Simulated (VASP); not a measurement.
# The cost of calculations on BaReH9

The system is a periodic cell of composition BaReH9. A run at the r²SCAN level (22 atoms, 6×6×3 k mesh) took 16 min in VASP, with 1 MPI rank on an Intel Xeon Platinum 8559C (Emerald Rapids).

Cell: 22 atoms, space group P6_3/mmc, edges of 5.225, 5.225 and 9.690 Å, angles of 90°, 90° and 120°, 10.42 Å³ per atom. Single points with forces, stress and field gradients, computed with VASP 6.6.1. Settings: plane waves to 520 eV with PAW (Ba_sv, H, Re); a 6×6×3 k mesh; no spin polarisation.

| Method | Gap (eV) | Pressure (GPa) | Largest force (eV/Å) | Wall time | Hardware |
| --- | --- | --- | --- | --- | --- |
| LDA | 3.63 | −1.4 | 0.249 | 4.1 min | 1 MPI rank, AMD EPYC 7R13 (Zen 3) |
| r²SCAN | 4.31 | −0.1 | 0.017 | 16 min | 1 MPI rank, Intel Xeon Platinum 8559C (Emerald Rapids) |

No cost ratio is given, since the runs differ in hardware and settings. The gap is 0.68 eV wider with r²SCAN than with LDA. The time of r²SCAN includes a first step with PBE, which took 2.6 min.

Each step of the r²SCAN run was launched with `mpirun -np 1 vasp_std > vasp.out`.

Times are wall-clock times, each measured once on a host shared with other jobs, which makes it rough. Gaps are read on the k mesh, which can miss the band edges. Results belong to these settings; their convergence is not shown here.
